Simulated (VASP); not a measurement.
# How long does r²SCAN take for TaAs?

The system is a crystal of composition TaAs. A run at the r²SCAN level (4 atoms, 10×10×10 k mesh) took 5.0 min in VASP, with 1 MPI rank on an Intel Xeon 6975P-C (Granite Rapids). Every run below took under ten minutes.

Cell: 4 atoms, space group I4_1/amd, edges of 3.496, 3.496 and 6.470 Å, angles of 74.3°, 74.3° and 90°, 18.27 Å³ per atom. Single point with forces, stress and fields on a grid, computed with VASP 6.6.1. Settings: plane waves to 520 eV with PAW (As, Ta_pv); a 10×10×10 k mesh; no spin polarisation. r²SCAN took 5.0 min with 1 MPI rank on an Intel Xeon 6975P-C (Granite Rapids). Result: no gap, pressure 7.3 GPa.

The time of r²SCAN includes a first step with PBE, which took 67 s. A busy host probably lengthened the run of r²SCAN.

Another cell: 4 atoms, space group I4_1/amd, edges of 3.442, 3.442 and 6.373 Å, angles of 74.3°, 74.3° and 90°, 17.44 Å³ per atom. Single point with forces, stress and fields on a grid, run with VASP 6.6.1. Settings: plane waves to 520 eV with PAW (As, Ta_pv); an 8×8×8 k mesh; no spin polarisation. PBE took 43 s with 1 MPI rank on an Intel Xeon 6975P-C (Granite Rapids). Result: no gap, pressure 19.0 GPa.

Each step of the r²SCAN run was launched with `mpirun -np 1 vasp_std > vasp.out`.

Times are wall-clock times, each measured once on a shared host, where other jobs can slow it. Results belong to these settings; their convergence is not shown here.
